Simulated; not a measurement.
# What PBE and MP2 cost for AlGeH4Cl

AlGeH4Cl has 7 atoms, and is taken here with a charge of −1 and with spin multiplicity 2. A run at the MP2/def2-TZVP level (146 basis functions) finished in 5.7 s, on 1 thread of an Arm Neoverse V1. Every run below took under ten seconds.

Neighbour distances: Al–Ge 2.52 Å, Al–Cl 2.23 Å, Ge–H 1.56 to 1.57 Å, Al–H 1.63 Å. Single points, run with an electronic-structure code. Settings: def2-TZVP (146 functions); unrestricted. Hardware for each run: 1 thread of an Arm Neoverse V1.

| Method | Energy (hartree) | Correlation energy (hartree) | Wall time | Notes |
| --- | --- | --- | --- | --- |
| PBE | −2781.50336 | – | 6.0 s |  |
| HF | −2779.22079 | – | 5.7 s |  |
| B3LYP | −2782.24460 | – | 9.0 s |  |
| MP2 | −2779.74111 | −0.52030 | 5.7 s | 19 frozen orbitals |

No ratio to PBE is drawn for B3LYP or MP2, because of searches for a lower state.

The MP2 run was launched with `dft run job.yaml --threads 1 --pin off --max-ram 3480MiB --events-out events.jsonl --progress --plain --runs-dir runs`.

Each time is the wall time of a single run on a host shared with other jobs, which makes it rough. The times of the program are those of a development build of December 2026. Unless noted, its times include a search for a lower state from other starts. The results hold for the settings shown, and need not be converged.
